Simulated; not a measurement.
# B17P15 at 3 levels of theory: results, times and hardware

The system is a supercell of composition B17P15 with a charge of −1 per cell. A run at the HSE06 level (32 atoms, 1×1×1 shifted k mesh) finished in 35 s, on 8 threads of an Intel Xeon Platinum 8259CL (Cascade Lake), building on an earlier run. Every run below took under a minute.

Cell: 32 atoms, edges of 7.878 Å, angles of 109.5°, 11.76 Å³ per atom. Single points with forces, computed with an electronic-structure code. Settings: a 1×1×1 shifted k mesh; spin-polarised; total moment held. Each run used 8 threads of an Intel Xeon Platinum 8259CL (Cascade Lake).

| Method | Basis | Gap (eV) | Largest force (eV/Å) | Net moment (μB) | Wall time | Notes |
| --- | --- | --- | --- | --- | --- | --- |
| PBE | PAW (an earlier set), 550 eV | 0.53 | 0.013 | 1.00 | 6.9 s |  |
| r²SCAN | PAW (an earlier set), 500 eV | 0.95 | 0.233 | 1.00 | 11 s |  |
| HSE06 | PAW (an earlier set), 420 eV | – | 0.208 | – | 35 s | started from an earlier run; also populations, field gradients and analysis of states |

No ratio to PBE is drawn for r²SCAN or HSE06, since the runs differ in settings. At one k point in this cell, the results of HSE06 may be off.

The HSE06 run was launched with `dft run input.yaml --threads 8 --pin off --max-ram 19783MiB --backend cpu --events-out ev --progress --plain --runs-dir out`.

Times are wall-clock times, each measured once on a host shared with other jobs, which makes it rough. The times of the program are those of a development build of December 2026. With spin, its times can include a search for a lower state. Gaps lie between the cell's highest filled and lowest empty level on the k mesh. The 1×1×1 mesh is coarse, and a denser one would cost more. Results belong to these settings; their convergence is not shown here.
